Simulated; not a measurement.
# Timings for TlBiS2: PBE, G₀W₀@PBE and more

The system is a crystal of composition TlBiS2. A run at the G₀W₀@PBE level (4 atoms, 4×4×4 k mesh) took 8.4 min, on 2 threads of an Arm Neoverse V1.

Cell: 4 atoms, space group R-3m, edges of 7.791 Å, angles of 30.7°, 27.30 Å³ per atom. Single points, run with an electronic-structure code. Settings: no spin polarisation.

| Method | Basis | k mesh | Gap (eV) | Pressure (GPa) | Largest force (eV/Å) | Wall time | Hardware | Notes |
| --- | --- | --- | --- | --- | --- | --- | --- | --- |
| PBE | PAW, 420 eV | 8×8×8 | 0.47 | 1.0 | 0.072 | 4.9 s | 2 threads, AMD EPYC 7B13 (Zen 3) | also forces, stress and bands on a path |
| r²SCAN | PAW, 500 eV | 6×6×6 | 0.71 | 0.0 | 0.002 | 7.0 s | 2 threads, AMD EPYC 7B13 (Zen 3) | also forces and stress |
| HSE06 | PAW, 420 eV | 4×4×4 | 0.91 | −0.3 | 0.099 | 65 s | 4 threads, Arm Neoverse V1 | also forces, stress, bands on a path and fields on a grid |
| HSE06 | PAW, 420 eV | 6×6×6 | 0.92 | −0.3 | 0.117 | 3.4 min | 4 threads, Arm Neoverse V1 | also forces, stress and bands on a path |
| G₀W₀@HSE06 | PAW, 420 eV | 4×4×4 | 1.01 | – | – | 17 min | 2 threads, Arm Neoverse V1 | 410 empty bands; screening to 140 eV; contour deformation |
| G₀W₀@PBE | PAW, 420 eV | 4×4×4 | 0.78 | – | – | 8.4 min | 2 threads, Arm Neoverse V1 | 410 empty bands; screening to 140 eV; contour deformation |

No ratio to PBE is drawn for the higher levels, since the runs differ in hardware or settings. The 1.01 eV of G₀W₀@HSE06 is a quasiparticle gap; its starting point has 0.91 eV.

Starting cell: 4 atoms, space group R-3m, edges of 7.685 Å, angles of 30.9°, 26.59 Å³ per atom. Relaxations at fixed volume, computed with an electronic-structure code. Settings: an 8×8×8 k mesh; no spin polarisation. Each one ran with 4 threads of an Arm Neoverse V1.

| Method | Basis | Gap (eV) | Wall time |
| --- | --- | --- | --- |
| PBE-D4 | PAW, 420 eV | 0.52 | 14 s |
| r²SCAN-D4 | PAW, 500 eV | 0.71 | 30 s |

No ratio is drawn from the two times, since the runs differ in settings.

The G₀W₀@PBE run was launched with `dft run input.yaml --threads 2 --pin off --max-ram 3686MiB --backend cpu --events-out ev --progress --plain --runs-dir out`.

Each time is the wall time of a single run on a shared host, where other jobs can slow it. The times of the program are those of a development build of December 2026. Gaps are read on the k mesh, which can miss the band edges. Results belong to these settings; their convergence is not shown here.
